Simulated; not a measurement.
# What LDA and CCSD(T) cost for C2H8OSSi

C2H8OSSi (SMILES C[SiH2]SCO) has 13 atoms, and is taken here as neutral and with spin multiplicity 1. A run at the CCSD(T)/def2-TZVPP level (289 basis functions) took 4.2 min, on 4 threads of an Arm Neoverse V2. Every run below took under five minutes.

Neighbour distances include: Si–S 2.13 Å, C–S 1.84 Å, Si–C 1.87 Å, C–O 1.39 Å. Single points, run with an electronic-structure code. Hardware for each run: 4 threads of an Arm Neoverse V2.

| Method | Basis | Energy (hartree) | Correlation energy (hartree) | HOMO–LUMO gap (eV) | Dipole (D) | Wall time | Notes |
| --- | --- | --- | --- | --- | --- | --- | --- |
| LDA | def2-TZVPP (289 functions) | −840.20453 | – | 5.23 | – | 1.4 s |  |
| revPBE-D4 | def2-TZVPP (289 functions) | −843.89512 | – | 5.39 | – | 2.4 s |  |
| B97M-V | def2-TZVPP (289 functions) | −843.85043 | – | 5.92 | – | 11 s |  |
| r²SCAN-D4 | def2-TZVPP (289 functions) | −843.90894 | – | 5.91 | 2.39 | 5.5 s | also forces |
| HSE06-D4 | def2-TZVPP (289 functions) | −843.59275 | – | 6.69 | – | 4.0 s |  |
| PBE0-D4 | def2-TZVPP (289 functions) | −843.61588 | – | 7.47 | – | 3.7 s |  |
| r²SCAN0-D4 | def2-TZVPP (289 functions) | −843.88367 | – | 7.85 | – | 6.0 s |  |
| PBE-QIDH | def2-TZVPP (289 functions) | −843.41608 | – | – | – | 7.0 s | 13 frozen orbitals |
| MP2 | def2-QZVPP (551 functions) | −842.82239 | −0.96454 | – | – | 33 s | 13 frozen orbitals |
| RPA@PBE | def2-TZVPP (289 functions) | −843.27543 | −1.50849 | – | – | 6.0 s | 13 frozen orbitals |
| CCSD(T) | def2-TZVPP (289 functions) | −842.82184 | −0.99176 | – | – | 4.2 min | 13 frozen orbitals |

At the same numerical settings on the same kind of machine, PBE-QIDH/def2-TZVPP took about 4.8 times as long as LDA/def2-TZVPP, RPA@PBE/def2-TZVPP about 4.1 times and CCSD(T)/def2-TZVPP about 170 times. No ratio to LDA/def2-TZVPP is drawn for r²SCAN-D4/def2-TZVPP or MP2/def2-QZVPP, since the runs differ in settings.

The CCSD(T)/def2-TZVPP run was launched with `dft run in.yaml --threads 4 --pin off --events-out ev --progress --plain --max-ram 10444MiB`.

Times are wall-clock times, each measured once on a host shared with other jobs, which makes it rough. The program was a development build of December 2026, and later builds may differ in speed. Unless noted, its times include a search for a lower state from other starts. The results hold for the settings shown, and need not be converged.
